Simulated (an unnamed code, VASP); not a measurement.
# How long does HSE06 take for Sc3BN4?

The system is a crystal of composition Sc3BN4. A run at the HSE06 level (8 atoms, 6×6×2 k mesh) took 37 s in the unnamed code, on 4 threads of an AMD EPYC 9B45 (Zen 5).

Cell: 8 atoms, space group P3m1, edges of 3.388, 3.388 and 10.091 Å, angles of 90°, 90° and 120°, 12.54 Å³ per atom. Single points with forces, stress and bands on a path, computed with the unnamed code. Settings: no spin polarisation. Hardware for each run: 4 threads of an AMD EPYC 9B45 (Zen 5).

| Method | Basis | k mesh | Gap (eV) | Pressure (GPa) | Largest force (eV/Å) | Wall time | Notes |
| --- | --- | --- | --- | --- | --- | --- | --- |
| PBE | PAW, 420 eV | 12×12×4 | 1.83 | 1.7 | 0.238 | 3.0 s |  |
| r²SCAN | PAW, 500 eV | 12×12×4 | 2.09 | 0.0 | 0.001 | 5.4 s | also fields on a grid |
| HSE06 | PAW, 420 eV | 6×6×2 | 2.85 | −1.3 | 0.089 | 37 s |  |
| PBE0 | PAW, 420 eV | 6×6×2 | 3.56 | −1.4 | 0.091 | 39 s |  |

No ratio to PBE is drawn for r²SCAN, HSE06 or PBE0, since the runs differ in settings.

Starting cell: 8 atoms, space group P3m1, edges of 3.394, 3.394 and 10.152 Å, angles of 90°, 90° and 120°, 12.66 Å³ per atom. Relaxation of cell and atoms, run with VASP 6.6.1. Settings: plane waves to 660 eV with PAW (B, N, Sc_sv); a 12×12×2 k mesh; no spin polarisation; r²SCAN. Result: relaxed volume 12.64 Å³/atom, gap 2.05 eV.

The HSE06 run was launched with `dft run input.yaml --threads 4 --pin off --max-ram 6451MiB --backend cpu --events-out ev --progress --plain --runs-dir out`.

Times are wall-clock times, each measured once on a shared host, where other jobs can slow it. The unnamed code was a development build of December 2026, and later builds may differ in speed. Gaps are read on the k mesh, which can miss the band edges. Results belong to these settings; their convergence is not shown here.
